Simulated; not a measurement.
# The cost of calculations on SiNSF

SiNSF (SMILES F[Si]#[N+][S-]) has 4 atoms, and is taken here as neutral and with spin multiplicity 1. A run at the CCSD(T)/def2-TZVPP level (146 basis functions) took 25 s, on 1 thread of an Arm Neoverse V1. Every run below took under a minute.

Neighbour distances: Si–F 1.65 Å, N–S 1.56 Å, Si–N 1.71 Å. Single points, computed with an electronic-structure code. Each run used 1 thread of an Arm Neoverse V1.

| Method | Basis | Energy (hartree) | Correlation energy (hartree) | HOMO–LUMO gap (eV) | Dipole (D) | Wall time | Notes |
| --- | --- | --- | --- | --- | --- | --- | --- |
| PBE0 | def2-TZVPD (166 functions) | −841.93389 | – | 1.99 | 1.36 | 7.2 s | also forces |
| CCSD(T) | def2-TZVPP (146 functions) | −841.18421 | −0.77458 | – | – | 25 s | 12 frozen orbitals |

No cost ratio is given, since the runs differ in settings.

Another geometry was used too. Neighbour distances: Si–F 1.62 Å, N–S 1.56 Å, Si–N 1.65 Å. Single point, run with an electronic-structure code. Settings: def2-SVP (64 functions); no search from other starts. r²SCAN-D4 took 1.9 s on 1 thread of an Arm Neoverse V1. Result: energy −841.79088 hartree.

The CCSD(T)/def2-TZVPP run was launched with `dft run input.yaml --threads 1 --pin off --max-ram 2610MiB --events-out events.jsonl --progress --plain --runs-dir runs`.

Times are wall-clock times, each measured once on a host shared with other jobs, which makes it rough. The program was a development build of December 2026, and later builds may differ in speed. Unless noted, its times include a search for a lower state from other starts. The results hold for the settings shown, and need not be converged.
